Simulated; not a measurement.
# InBSiH5O at 2 levels of theory: results, times and hardware

InBSiH5O (SMILES [SiH3][O]1[BH2]->[In]<-1) has 9 atoms, and is taken here as neutral and with spin multiplicity 2. A run at the r²SCAN-D4/def2-SVP level (97 basis functions) finished in 1.9 s, on 2 threads of an Intel Xeon 6975P-C (Granite Rapids). Every run below took under ten seconds.

Neighbour distances include: In–O 2.41 Å, In–B 2.49 Å, Si–O 1.61 Å, B–O 1.48 Å. Single points, computed with an electronic-structure code. Settings: unrestricted. Each run used 2 threads of an Intel Xeon 6975P-C (Granite Rapids).

| Method | Basis | Energy (hartree) | Wall time | Notes |
| --- | --- | --- | --- | --- |
| r²SCAN-D4 | def2-SVP (97 functions) | −582.55836 | 1.9 s | no search from other starts; core potential |
| HF | STO-3G (51 functions) | −6069.60552 | 1.4 s |  |

No ratio is drawn from the two times, since the runs differ in settings.

The r²SCAN-D4/def2-SVP run was launched with `dft run input.yaml --threads 2 --pin off --max-ram 4350MiB --events-out events.jsonl --progress --plain --runs-dir runs`.

Times are wall-clock times, each measured once on a shared host, where other jobs can slow it. The program was a development build of December 2026, and later builds may differ in speed. Unless noted, its times include a search for a lower state from other starts. The results hold for the settings shown, and need not be converged.
